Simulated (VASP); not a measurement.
# The cost of calculations on PIF

The system is a crystal of composition PIF. A run at the PBE0 level (6 atoms, 3×3×2 k mesh) finished in 9.2 min in VASP, with 1 MPI rank on an Intel Xeon 6975P-C (Granite Rapids). Every run below took under ten minutes.

Cell: 6 atoms, space group P4/nmm, edges of 4.141, 4.141 and 7.300 Å, angles of 90°, 20.86 Å³ per atom. Single points with forces and stress, computed with VASP 6.6.1. Settings: plane waves to 520 eV with PAW (F, I, P); no spin polarisation.

| Method | k mesh | Gap (eV) | Pressure (GPa) | Largest force (eV/Å) | Wall time | Hardware | Notes |
| --- | --- | --- | --- | --- | --- | --- | --- |
| PBE | 6×6×4 | none | 16.9 | 1.701 | 2.6 min | 1 MPI rank, AMD EPYC 7R43 (Zen 3) |  |
| PBE0 | 3×3×2 | none | 16.2 | 1.309 | 9.2 min | 1 MPI rank, Intel Xeon 6975P-C (Granite Rapids) | also fields on a grid |

No ratio is drawn from the two times, since the runs differ in hardware and settings. The forces show that the atoms are well away from equilibrium. The time of PBE0 includes a first step with PBE, which took 14 s.

Each step of the PBE0 run was launched with `mpirun -np 1 vasp_std > vasp.out`.

Times are wall-clock times, each measured once on a host shared with other jobs, which makes it rough. The 3×3×2 mesh is coarse, and a denser one would cost more. Results belong to these settings; their convergence is not shown here.
